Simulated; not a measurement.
# Se6: results and run times by method

Se6 has 6 atoms, and is taken here with a charge of +1 and with spin multiplicity 2. A run at the RPA@PBE/def2-SVP level (192 basis functions) needed 19 s, on 4 threads of an Arm Neoverse V1, building on an earlier run. Every run below took under a minute.

Neighbour distances: Se–Se 2.15 to 3.00 Å. Single points, run with an electronic-structure code. Settings: def2-SVP (192 functions); unrestricted; started from an earlier run. Each run used 4 threads of an Arm Neoverse V1.

| Method | Energy (hartree) | Correlation energy (hartree) | Wall time | Notes |
| --- | --- | --- | --- | --- |
| LDA | −14386.87694 | – | 3.7 s | no search from other starts |
| PBE-D4 | −14405.25167 | – | 29 s |  |
| r²SCAN-D4 | −14407.33997 | – | 21 s | no search from other starts |
| BHLYP-D4 | −14407.26272 | – | 28 s | no search from other starts |
| PBE0-D4 | −14405.66325 | – | 30 s | no search from other starts |
| MP2 | −14398.40489 | −1.36909 | 28 s | 54 frozen orbitals; no search from other starts |
| RPA@PBE | −14398.91964 | −2.01411 | 19 s | 54 frozen orbitals; no search from other starts |

No ratio to PBE-D4 is drawn for the higher levels, since the runs differ in settings. ⟨S²⟩ of the unrestricted determinant reaches 1.53, against 0.75 for a pure spin state.

The RPA@PBE run was launched with `dft run in.yaml --threads 4 --pin off --events-out ev --progress --plain --max-ram 4787MiB`.

Each time is the wall time of a single run on a shared host, where other jobs can slow it. The times of the program are those of a development build of December 2026. Unless noted, its times include a search for a lower state from other starts. The results hold for the settings shown, and need not be converged.
